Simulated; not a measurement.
# CH10AlBSi2 at 2 levels of theory: results, times and hardware

CH10AlBSi2 has 15 atoms, and is taken here as neutral and with spin multiplicity 3, which need not be its ground state. A run at the PBE0/def2-SVPD level (192 basis functions) finished in 32 s, on 2 threads of an Arm Neoverse V2. Every run below took under a minute.

Neighbour distances include: Si–Si 2.36 Å, Si–C 1.91 Å, Al–C 1.96 Å, B–Si 2.04 Å. Single point, run with an electronic-structure code. Settings: def2-SVPD (192 functions); unrestricted. PBE0 took 32 s on 2 threads of an Arm Neoverse V2. Result: energy −889.46062 hartree.

Another geometry was used too. Neighbour distances include: Si–Si 2.34 Å, Si–C 1.93 Å, Al–C 1.98 Å, B–Si 1.99 Å. Single point, computed with an electronic-structure code. Settings: def2-SVP (132 functions); unrestricted; no search from other starts. r²SCAN-D4 took 9.0 s on 2 threads of an Arm Neoverse V2. Result: energy −889.78034 hartree.

The PBE0/def2-SVPD run was launched with `dft run input.yaml --threads 2 --pin off --max-ram 4350MiB --events-out events.jsonl --progress --plain --runs-dir runs`.

Times are wall-clock times, each measured once on a host shared with other jobs, which makes it rough. The times of the program are those of a development build of December 2026. Unless noted, its times include a search for a lower state from other starts. Results belong to these settings; their convergence is not shown here.
